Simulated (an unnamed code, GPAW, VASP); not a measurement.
The cost of calculations on As

The system is a crystal of composition As. A relaxation of cell and atoms at the B3LYP level (1 atom, 5×5×5 k mesh) needed 16 s in the unnamed code, on one NVIDIA H100 GPU and 2 threads of an AMD EPYC 7R13 (Zen 3).

Starting cell: 1 atom, space group Pm-3m, edges of 2.704 Å, angles of 90°, 19.76 Å³ per atom. Relaxations of cell and atoms, run with the unnamed code. Settings: no spin polarisation.

Method   Basis        k mesh    Relaxed volume (Å³/atom)  Gap (eV)  Wall time  Hardware                                            Notes
PBE      PAW, 420 eV  10×10×10  20.28                     none      2.1 s      2 threads, Arm Neoverse V2
r²SCAN   PAW, 500 eV  10×10×10  19.73                     none      3.3 s      2 threads, Arm Neoverse V2                          also fields on a grid
HF       PAW, 420 eV  5×5×5     20.72                     none      37 s       1 × NVIDIA H100 + 2 threads, AMD EPYC 7R13 (Zen 3)
B3LYP    PAW, 420 eV  5×5×5     21.16                     none      16 s       1 × NVIDIA H100 + 2 threads, AMD EPYC 7R13 (Zen 3)  also fields on a grid
HSE06    PAW, 420 eV  5×5×5     19.62                     none      16 s       1 × NVIDIA H100 + 2 threads, AMD EPYC 7R13 (Zen 3)  also fields on a grid
PBEsol0  PAW, 420 eV  5×5×5     19.27                     none      22 s       1 × NVIDIA H100 + 2 threads, AMD EPYC 7R13 (Zen 3)

No ratio to PBE is drawn for the higher levels, since the runs differ in hardware or settings.

The cell is the same as at the start above. Single points, run with VASP 6.6.1. Settings: plane waves to 520 eV with PAW (As); a 6×6×6 k mesh; no spin polarisation. Each one ran with 1 MPI rank on an Intel Xeon Platinum 8488C (Sapphire Rapids).

Method  Gap (eV)  Pressure (GPa)
PBEsol  none      −0.7
r²SCAN  none      0.2
PBE0    none      −2.2

The cell is the same as above. Single points, run with GPAW 26.7.0. Settings: plane waves to 450 eV with PAW; no spin polarisation.

Method  k mesh  Gap (eV)  Hardware                                             Notes
PBE     8×8×8   none      1 thread, Intel Xeon Platinum 8259CL (Cascade Lake)  also stress
r²SCAN  8×8×8   none      1 thread, Intel Xeon Platinum 8259CL (Cascade Lake)  also stress
HF      4×4×4   none      4 MPI ranks, Arm Neoverse V2

No ratio to PBE is drawn for r²SCAN, because of possibly different loads on the hosts.

The r²SCAN (GPAW) run was launched with:
    OMP_NUM_THREADS=1 python run.py

Each time is the wall time of a single run on a host shared with other jobs, which makes it rough. Other jobs may have used the GPU too. The times of the unnamed code are those of a development build of December 2026. The 4×4×4 and 5×5×5 meshes are coarse, and a denser one would cost more. The results hold for the settings shown, and need not be converged.
